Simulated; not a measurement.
# Timings for Rb2MoN2: PBE and r²SCAN

The system is a crystal of composition Rb2MoN2. A run at the r²SCAN level (10 atoms, 6×6×6 k mesh) took 1.7 min, on 1 thread of an Arm Neoverse V2. Every run below took under five minutes.

Cell: 10 atoms, space group Ibam, edges of 7.785 Å, angles of 100.5°, 94.2° and 138°, 29.40 Å³ per atom. Single points with forces and stress, computed with an electronic-structure code. Settings: a 6×6×6 k mesh; no spin polarisation. Each run used 1 thread of an Arm Neoverse V2.

| Method | Basis | Gap (eV) | Pressure (GPa) | Largest force (eV/Å) | Wall time | Notes |
| --- | --- | --- | --- | --- | --- | --- |
| PBE | PAW, 420 eV | none | 0.0 | 0.003 | 3.0 min | also DOS, populations and fields on a grid |
| r²SCAN | PAW, 500 eV | none | −1.0 | 0.255 | 1.7 min |  |

No ratio is drawn from the two times, since the runs differ in settings.

The r²SCAN run was launched with `dft run input.yaml --threads 1 --pin off --max-ram 2560MiB --backend cpu --events-out ev --progress --plain --runs-dir out`.

Times are wall-clock times, each measured once on a shared host, where other jobs can slow it. The times of the program are those of a development build of December 2026. The results hold for the settings shown, and need not be converged.
